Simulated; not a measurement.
# C2H5Cl3Si: results and run times by method

C2H5Cl3Si (SMILES CC[Si](Cl)(Cl)Cl) has 11 atoms, and is taken here as neutral and with spin multiplicity 3, which need not be its ground state. A run at the PBE0/def2-SVPD level (185 basis functions) took 88 s, on 2 threads of an Arm Neoverse V2. Every run below took under five minutes.

Neighbour distances: Si–Cl 2.05 to 2.06 Å, Si–C 1.86 Å, C–C 1.53 Å, C–H 1.10 Å. Single point, run with an electronic-structure code. Settings: def2-SVPD (185 functions); unrestricted. PBE0 took 88 s on 2 threads of an Arm Neoverse V2. Result: energy −1747.99523 hartree.

Another geometry was used too. Neighbour distances: Si–Cl 2.04 Å, Si–C 1.85 Å, C–C 1.53 Å, C–H 1.09 to 1.10 Å. Single point with forces, run with an electronic-structure code. Settings: 6-31G* (110 functions); unrestricted. wPBEh took 56 s on 4 threads of an Arm Neoverse V1. Result: energy −1748.54207 hartree, dipole 2.94 D.

The PBE0/def2-SVPD run was launched with `dft run input.yaml --threads 2 --pin off --max-ram 5220MiB --events-out events.jsonl --progress --plain --runs-dir runs`.

Each time is the wall time of a single run on a shared host, where other jobs can slow it. The program was a development build of December 2026, and later builds may differ in speed. Unless noted, its times include a search for a lower state from other starts. The results hold for the settings shown, and need not be converged.
